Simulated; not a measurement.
# Timings for CHBOZn: PBE, CCSD(T) and more

CHBOZn has 5 atoms, and is taken here as neutral and with spin multiplicity 1. A run at the CCSD(T)/def2-TZVPP level (171 basis functions) finished in 43 s, on 2 threads of an AMD EPYC 9R45 (Zen 5). Every run below took under a minute.

Neighbour distances include: Zn–O 1.78 Å, Zn–C 1.95 Å, Zn–B 2.25 Å, B–C 1.38 Å. Single points, run with an electronic-structure code. Settings: def2-TZVPP (171 functions). Each run used 2 threads of an AMD EPYC 9R45 (Zen 5).

| Method | Energy (hartree) | Correlation energy (hartree) | HOMO–LUMO gap (eV) | Wall time | Notes |
| --- | --- | --- | --- | --- | --- |
| PBE-D4 | −1917.60412 | – | – | 1.2 s |  |
| r²SCAN-D4 | −1917.93898 | – | – | 1.8 s |  |
| B3LYP-D4 | −1918.08192 | – | – | 1.4 s |  |
| PBE0-D4 | −1917.60824 | – | 2.35 | 1.4 s |  |
| ωB97M-V | −1917.87968 | – | – | 8.0 s |  |
| CCSD(T) | −1916.64713 | −1.02951 | – | 43 s | 12 frozen orbitals |

On like hardware and at like settings, r²SCAN-D4 took about 1.5 times as long as PBE-D4, ωB97M-V about 6.7 times and CCSD(T) about 36 times. The T1 diagnostic reaches 0.072, so coupled cluster is less dependable here than usual.

The CCSD(T) run was launched with `dft run in.yaml --threads 2 --pin off --events-out ev --progress --plain --max-ram 4352MiB`.

Times are wall-clock times, each measured once on a host shared with other jobs, which makes it rough. The times of the program are those of a development build of December 2026. Unless noted, its times include a search for a lower state from other starts. The results hold for the settings shown, and need not be converged.
